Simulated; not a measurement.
# How long does PBE0 take for CH6CuN?

CH6CuN has 9 atoms, and is taken here as neutral and with spin multiplicity 1. A geometry optimisation at the PBE0/def2-SVP level (89 basis functions) took 27 s, on one NVIDIA H100 GPU and 1 thread of an AMD EPYC 7R13 (Zen 3).

Neighbour distances at the start include: Cu–N 1.86 Å, Cu–C 1.70 Å, Cu–H 1.84 Å, N–H 1.00 to 1.10 Å. Geometry optimisations, run with an electronic-structure code. Settings: def2-SVP (89 functions).

| Method | Energy (hartree) | Dipole (D) | Wall time | Hardware |
| --- | --- | --- | --- | --- |
| PBE-D4 | −1736.32148 | 6.35 | 10 s | 4 threads, Arm Neoverse V2 |
| PBE0 | −1736.33344 | 6.75 | 27 s | 1 × NVIDIA H100 + 1 thread, AMD EPYC 7R13 (Zen 3) |

No cost ratio is given, since the runs differ in hardware and settings.

The PBE0 run was launched with `dft run in.yaml --threads 1 --pin off --events-out ev --progress --plain --max-ram 24576MiB --backend cuda --devices 0, --max-vram 18GiB`.

Each time is the wall time of a single run on a host shared with other jobs, which makes it rough. Other jobs may have used the GPU too. The program was a development build of December 2026, and later builds may differ in speed. Unless noted, its times include a search for a lower state from other starts. The results hold for the settings shown, and need not be converged.
